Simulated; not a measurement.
C5H4O2: results and run times by method

C5H4O2 (SMILES C#COC(=O)C=C) has 11 atoms, and is taken here as neutral and with spin multiplicity 1. A run at the CCSD(T)/def2-TZVPP level (273 basis functions) finished in 2.7 min, on 4 threads of an Intel Xeon Platinum 8488C (Sapphire Rapids). Every run below took under five minutes.

Neighbour distances: C–O 1.19 to 1.39 Å, C–C 1.20 to 1.47 Å, C–H 1.06 to 1.08 Å. Single points, computed with an electronic-structure code. Hardware for each run: 4 threads of an Intel Xeon Platinum 8488C (Sapphire Rapids).

Method     Basis                       Energy (hartree)  Correlation energy (hartree)  HOMO–LUMO gap (eV)  Dipole (D)  Wall time  Notes
PBE-D4     def2-TZVPP (273 functions)  −343.02114        –                             3.37                2.69        1.9 s      also forces
r²SCAN-D4  def2-TZVPP (273 functions)  −343.22714        –                             3.71                2.83        3.0 s      also forces
B3LYP-D4   def2-TZVPP (273 functions)  −343.43223        –                             5.10                2.82        3.5 s      also forces
PBE0-D4    def2-TZVPP (273 functions)  −343.02300        –                             5.55                –           2.2 s
ωB97X-V    def2-TZVPP (273 functions)  −343.30115        –                             10.16               –           4.9 s
B2PLYP     def2-TZVPP (273 functions)  −343.15231        –                             –                   –           5.5 s      7 frozen orbitals
MP2        def2-QZVPP (519 functions)  −342.75119        −1.30762                      –                   –           22 s       7 frozen orbitals
CCSD(T)    def2-TZVPP (273 functions)  −342.73067        −1.30178                      –                   –           2.7 min    7 frozen orbitals

With matching settings and hardware, r²SCAN-D4/def2-TZVPP took about 1.6 times as long as PBE-D4/def2-TZVPP, and B3LYP-D4/def2-TZVPP about 1.9 times. No ratio to PBE-D4/def2-TZVPP is drawn for the other higher levels, since the runs differ in settings.

The CCSD(T)/def2-TZVPP run was launched with:
    dft run in.yaml --threads 4 --pin off --events-out ev --progress --plain --max-ram 10444MiB

Each time is the wall time of a single run on a shared host, where other jobs can slow it. The times of the program are those of a development build of December 2026. Unless noted, its times include a search for a lower state from other starts. Results belong to these settings; their convergence is not shown here.
